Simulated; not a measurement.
# The cost of calculations on GeSi3

GeSi3 has 4 atoms, and is taken here as neutral and with spin multiplicity 5, which need not be its ground state. A run at the RPA@PBE/def2-TZVP level (159 basis functions) finished in 7.5 s, on 4 threads of an Arm Neoverse N1, building on an earlier run. Every run below took under a minute.

Neighbour distances: Ge–Si 2.39 Å, Si–Si 2.30 to 2.53 Å. Single points, run with an electronic-structure code. Settings: unrestricted; no search from other starts. Hardware for each run: 4 threads of an Arm Neoverse N1.

| Method | Basis | Energy (hartree) | Correlation energy (hartree) | Wall time | Notes |
| --- | --- | --- | --- | --- | --- |
| LDA | def2-TZVP (159 functions) | −2938.76602 | – | 2.7 s | started from an earlier run |
| PBE-D4 | def2-TZVP (159 functions) | −2944.63040 | – | 6.0 s | started from an earlier run |
| r²SCAN-D4 | def2-TZVP (159 functions) | −2945.27599 | – | 14 s | started from an earlier run |
| HF | STO-3G (45 functions) | −2908.31893 | – | 0.65 s |  |
| B3LYP-D4 | def2-TZVP (159 functions) | −2945.45789 | – | 12 s | started from an earlier run |
| CAM-B3LYP-D4 | def2-TZVP (159 functions) | −2945.46363 | – | 24 s | started from an earlier run |
| PBE0-D4 | def2-TZVP (159 functions) | −2944.74283 | – | 12 s | started from an earlier run |
| MP2 | def2-TZVP (159 functions) | −2942.52359 | −0.49771 | 11 s | 24 frozen orbitals; started from an earlier run |
| RPA@PBE | def2-TZVP (159 functions) | −2942.82445 | −0.86601 | 7.5 s | 24 frozen orbitals; started from an earlier run |

No ratio to PBE-D4/def2-TZVP is drawn for the higher levels, because of a start from an earlier run. ⟨S²⟩ of the unrestricted determinant reaches 6.33, against 6.00 for a pure spin state.

The RPA@PBE/def2-TZVP run was launched with `dft run in.yaml --threads 4 --pin off --events-out ev --progress --plain --max-ram 3916MiB`.

Times are wall-clock times, each measured once on a shared host, where other jobs can slow it. The program was a development build of December 2026, and later builds may differ in speed. The results hold for the settings shown, and need not be converged.
